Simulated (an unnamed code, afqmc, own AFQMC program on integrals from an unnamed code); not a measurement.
# How long does CCSD(T) take for CH6Ge?

CH6Ge has 8 atoms, and is taken here as neutral and with spin multiplicity 3, which need not be its ground state. A run at the CCSD(T)/def2-QZVPP level (326 basis functions) finished in 23 s in the unnamed code, on one NVIDIA H100 GPU and 1 thread of an AMD EPYC 7R13 (Zen 3).

Neighbour distances: Ge–H 1.53 to 1.83 Å, C–H 1.08 to 1.21 Å. The geometry need not be a minimum. Single points, computed with the unnamed code.

| Method | Basis | Energy (hartree) | Correlation energy (hartree) | Wall time | Hardware | Notes |
| --- | --- | --- | --- | --- | --- | --- |
| PBE | cc-pVDZ (71 functions) | −2118.13636 | – | 1.7 s | 1 thread, AMD EPYC 7R13 (Zen 3) | unrestricted |
| revPBE | cc-pVDZ (71 functions) | −2118.35365 | – | 2.0 s | 1 thread, AMD EPYC 7R13 (Zen 3) | unrestricted |
| r²SCAN | cc-pVDZ (71 functions) | −2118.48911 | – | 4.1 s | 1 thread, AMD EPYC 7R13 (Zen 3) | unrestricted |
| HF | cc-pVDZ (71 functions) | −2116.55554 | – | 1.3 s | 1 thread, AMD EPYC 7R13 (Zen 3) | unrestricted |
| B3LYP | cc-pVDZ (71 functions) | −2118.57709 | – | 3.1 s | 1 thread, AMD EPYC 7R13 (Zen 3) | unrestricted |
| PBE0 | cc-pVDZ (71 functions) | −2118.20694 | – | 2.6 s | 1 thread, AMD EPYC 7R13 (Zen 3) | unrestricted |
| ωB97M-V | cc-pVDZ (71 functions) | −2118.35345 | – | 10 s | 1 thread, AMD EPYC 7R13 (Zen 3) | unrestricted |
| B2PLYP | cc-pVDZ (71 functions) | −2118.04190 | – | 3.8 s | 1 thread, AMD EPYC 7R13 (Zen 3) | 15 frozen orbitals; unrestricted |
| RPA@PBE | cc-pVDZ (71 functions) | −2116.98449 | −0.45876 | 2.4 s | 1 thread, AMD EPYC 7R13 (Zen 3) | 15 frozen orbitals; unrestricted |
| MRCISD+Q(4,4) | cc-pVDZ (71 functions) | −2116.83483 | – | 1.7 s | 1 × NVIDIA H100 + 2 threads, AMD EPYC 7R13 (Zen 3) | frozen core; restricted open-shell |
| CCSD(T) | cc-pVDZ (71 functions) | −2116.83668 | −0.28114 | 2.9 s | 1 thread, AMD EPYC 7R13 (Zen 3) | 15 frozen orbitals; unrestricted |
| CCSD(T) | def2-QZVPP (326 functions) | −2116.99999 | −0.35198 | 23 s | 1 × NVIDIA H100 + 1 thread, AMD EPYC 7R13 (Zen 3) | 15 frozen orbitals; unrestricted |
| CCSDT(Q) | cc-pVDZ (71 functions) | −2116.83803 | −0.28249 | 5.5 s | 1 × NVIDIA H100 + 2 threads, AMD EPYC 7R13 (Zen 3) | 15 frozen orbitals; unrestricted |

No ratio to PBE/cc-pVDZ is drawn for the higher levels, because of different hardware or settings or searches for a lower state. CCSDT(Q)/cc-pVDZ lies 1.35 millihartree below CCSD(T)/cc-pVDZ.

The geometry is the same as above. Single point, run with afqmc (an in-house AFQMC program). Settings: cc-pVDZ (71 functions); unrestricted; 14 correlated electrons; integrals made beforehand. AFQMC/CISD (phaseless, with the CISD trial state; statistical error 0.12 millihartree) result: energy −2116.83775 hartree.

The CCSD(T)/def2-QZVPP run was launched with `dft run in.yaml --threads 1 --pin off --events-out ev --progress --plain --max-ram 16896MiB --backend cuda --devices 0, --max-vram 18GiB`.

Each time is the wall time of a single run on a host shared with other jobs, which makes it rough. Other jobs may have used the GPU too. The unnamed code was a development build of December 2026, and later builds may differ in speed. Unless noted, its times include a search for a lower state from other starts. The results hold for the settings shown, and need not be converged.
